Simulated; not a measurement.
# C4H6BNS: results and run times by method

C4H6BNS (SMILES Bc1ccsc1N) has 13 atoms, and is taken here as neutral and with spin multiplicity 1. A run at the CCSD(T)/def2-SVP level (132 basis functions) finished in 19 s, on 2 threads of an Intel Xeon Platinum 8375C (Ice Lake).

Neighbour distances include: C–S 1.74 to 1.76 Å, C–N 1.36 Å, C–C 1.36 to 1.45 Å, B–C 1.51 Å. Single points, computed with an electronic-structure code. Each one ran with 2 threads of an Intel Xeon Platinum 8375C (Ice Lake).
- MP2 (def2-TZVPP, 312 functions; 11 frozen orbitals): 9.9 s; energy −632.81726 hartree, correlation energy −1.11483 hartree
- CCSD(T) (def2-SVP, 132 functions; 11 frozen orbitals): 19 s; energy −632.29510 hartree, correlation energy −0.99324 hartree

No cost ratio is given, since the runs differ in settings.

Another geometry was used too. Neighbour distances include: C–S 1.74 Å, C–N 1.36 Å, C–C 1.35 to 1.44 Å, B–C 1.52 Å. Single point, run with an electronic-structure code. Settings: def2-SVP (132 functions); no search from other starts. r²SCAN-D4 took 2.4 s on 2 threads of an Intel Xeon Platinum 8375C (Ice Lake). Result: energy −633.34760 hartree, HOMO–LUMO gap 3.20 eV.

The CCSD(T)/def2-SVP run was launched with `dft run input.yaml --threads 2 --pin off --max-ram 5220MiB --events-out events.jsonl --progress --plain --runs-dir runs`.

Times are wall-clock times, each measured once on a shared host, where other jobs can slow it. The program was a development build of December 2026, and later builds may differ in speed. Unless noted, its times include a search for a lower state from other starts. Results belong to these settings; their convergence is not shown here.
